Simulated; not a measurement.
# What r²SCAN and CCSD(T) cost for C2H3Al

C2H3Al (SMILES [CH2+][CH][Al]) has 6 atoms, and is taken here with a charge of +1 and with spin multiplicity 2. A run at the CCSD(T)/def2-TZVP level (117 basis functions) took 23 s, on 1 thread of an Intel Xeon Platinum 8259CL (Cascade Lake). Every run below took under a minute.

Neighbour distances: Al–C 1.96 Å, C–C 1.33 Å, C–H 1.09 to 1.10 Å. Single points, computed with an electronic-structure code. Settings: unrestricted. Hardware for each run: 1 thread of an Intel Xeon Platinum 8259CL (Cascade Lake).

| Method | Basis | Energy (hartree) | Correlation energy (hartree) | Wall time | Notes |
| --- | --- | --- | --- | --- | --- |
| PBE0 | def2-TZVPD (144 functions) | −319.91960 | – | 7.5 s | also forces |
| CCSD(T) | def2-TZVP (117 functions) | −319.50942 | −0.38151 | 23 s | 7 frozen orbitals |

No ratio is drawn from the two times, since the runs differ in settings.

Another geometry was used too. Neighbour distances: Al–C 1.99 Å, C–C 1.33 Å, C–H 1.08 to 1.09 Å. Single point, run with an electronic-structure code. Settings: def2-SVP (61 functions); unrestricted; no search from other starts. r²SCAN-D4 took 2.5 s on 1 thread of an Intel Xeon Platinum 8259CL (Cascade Lake). Result: energy −319.88215 hartree.

The CCSD(T)/def2-TZVP run was launched with `dft run input.yaml --threads 1 --pin off --max-ram 2610MiB --events-out events.jsonl --progress --plain --runs-dir runs`.

Each time is the wall time of a single run on a shared host, where other jobs can slow it. The program was a development build of December 2026, and later builds may differ in speed. Unless noted, its times include a search for a lower state from other starts. Results belong to these settings; their convergence is not shown here.
